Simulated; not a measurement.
# Sc3As: results and run times by method

The system is a crystal of composition Sc3As. A run at the r²SCAN level (8 atoms, 10×10×4 k mesh) needed 56 s, on 1 thread of an Intel Xeon 6975P-C (Granite Rapids). Every run below took under five minutes.

Cell: 8 atoms, space group Cmcm, edges of 5.809, 5.809 and 8.423 Å, angles of 90°, 90° and 142.5°, 21.65 Å³ per atom. Single points with forces and stress, computed with an electronic-structure code. Settings: a 10×10×4 k mesh; no spin polarisation. Each one ran with 1 thread of an Intel Xeon 6975P-C (Granite Rapids).
- PBE (plane waves to 420 eV with PAW; also bands on a path, DOS, Bader charges, populations and fields on a grid): 2.6 min; no gap, pressure 0.0 GPa, largest force 0.003 eV/Å
- r²SCAN (plane waves to 500 eV with PAW): 56 s; no gap, pressure −0.4 GPa, largest force 0.156 eV/Å

No cost ratio is given, since the runs differ in settings.

The r²SCAN run was launched with `dft run input.yaml --threads 1 --pin off --max-ram 2560MiB --backend cpu --events-out ev --progress --plain --runs-dir out`.

Each time is the wall time of a single run on a host shared with other jobs, which makes it rough. The times of the program are those of a development build of December 2026. Results belong to these settings; their convergence is not shown here.
